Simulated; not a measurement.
# Timings for CH6ClOSi: HF and B3LYP

CH6ClOSi has 10 atoms, and is taken here with a charge of −1 and with spin multiplicity 1. A geometry optimisation at the B3LYP-D4/def2-SVPD level (142 basis functions) took 5.0 min, on 1 thread of an Intel Xeon at 2.7 GHz.

Neighbour distances at the start: Si–O 1.70 Å, C–O 1.42 Å, Si–H 1.50 to 1.53 Å, C–H 1.11 Å. No bond of normal length joins Cl and CH6OSi, which come within 2.38 Å. Geometry optimisations, computed with an electronic-structure code. Settings: def2-SVPD (142 functions). Each one ran with 1 thread of an Intel Xeon at 2.7 GHz.

| Method | Energy (hartree) | Wall time |
| --- | --- | --- |
| HF | −864.43523 | 4.1 min |
| B3LYP-D4 | −866.48070 | 5.0 min |

No ratio is drawn from the two times, because of possibly different numbers of steps.

The B3LYP-D4 run was launched with `dft run input.yaml --threads 1 --pin off --max-ram 2560MiB --backend cpu --events-out ev --progress --plain --runs-dir out`.

Times are wall-clock times, each measured once on a host shared with other jobs, which makes it rough. The times of the program are those of a development build of December 2026. Unless noted, its times include a search for a lower state from other starts. Results belong to these settings; their convergence is not shown here.
